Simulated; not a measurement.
# Timings for CH9N3Ti: r²SCAN and PBE0

CH9N3Ti (SMILES [CH3][Ti]([NH2])([NH2])[NH2]) has 14 atoms, and is taken here as neutral and with spin multiplicity 3, which need not be its ground state. A run at the PBE0/def2-SVPD level (186 basis functions) took 4.0 min, on 2 threads of an Arm Neoverse V1. Every run below took under five minutes.

Neighbour distances: Ti–N 1.87 Å, Ti–C 2.09 Å, N–H 1.02 Å, C–H 1.10 Å. Single point, computed with an electronic-structure code. Settings: def2-SVPD (186 functions); unrestricted. PBE0 took 4.0 min on 2 threads of an Arm Neoverse V1. Result: energy −1056.50072 hartree.

Another geometry was used too. Neighbour distances: Ti–N 1.86 Å, Ti–C 2.08 Å, N–H 1.02 Å, C–H 1.10 Å. Single point, run with an electronic-structure code. Settings: def2-SVP (132 functions); unrestricted; no search from other starts. r²SCAN-D4 took 12 s on 2 threads of an Arm Neoverse V1. Result: energy −1056.77334 hartree.

The PBE0/def2-SVPD run was launched with `dft run input.yaml --threads 2 --pin off --max-ram 6090MiB --events-out events.jsonl --progress --plain --runs-dir runs`.

Each time is the wall time of a single run on a host shared with other jobs, which makes it rough. The times of the program are those of a development build of December 2026. Unless noted, its times include a search for a lower state from other starts. Results belong to these settings; their convergence is not shown here.
